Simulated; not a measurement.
Timings for SrCo2P2: LDA, r²SCAN and more

The system is a crystal of composition SrCo2P2. A relaxation of cell and atoms at the r²SCAN level (5 atoms, 8×8×8 k mesh) took 5.5 min, on 1 thread of an Arm Neoverse V1. Every run below took under ten minutes.

Starting cell: 5 atoms, space group I4/mmm, edges of 6.395 Å, angles of 145.5°, 145.5° and 49.6°, 16.71 Å³ per atom. Relaxations of cell and atoms, computed with an electronic-structure code. Settings: spin-polarised.

Method       Basis        k mesh    Relaxed volume (Å³/atom)  Gap (eV)  Net moment (μB)  Wall time  Hardware                                              Notes
LDA          PAW, 420 eV  10×10×10  15.37                     none      0.00             3.3 min    2 threads, Intel Xeon Platinum 8259CL (Cascade Lake)
BLYP-D3(BJ)  PAW, 420 eV  10×10×10  15.93                     none      0.64             2.0 min    2 threads, Intel Xeon Platinum 8259CL (Cascade Lake)
r²SCAN       PAW, 500 eV  8×8×8     16.43                     none      1.14             5.5 min    1 thread, Arm Neoverse V1                             also populations

No ratio to LDA is drawn for r²SCAN, since the runs differ in hardware and settings.

The r²SCAN run was launched with:
    dft run input.yaml --threads 1 --pin off --max-ram 2560MiB --backend cpu --events-out ev --progress --plain --runs-dir out

Times are wall-clock times, each measured once on a host shared with other jobs, which makes it rough. The program was a development build of December 2026, and later builds may differ in speed. With spin, its times can include a search for a lower state. Some runs may not have reached the lowest state. The results hold for the settings shown, and need not be converged.
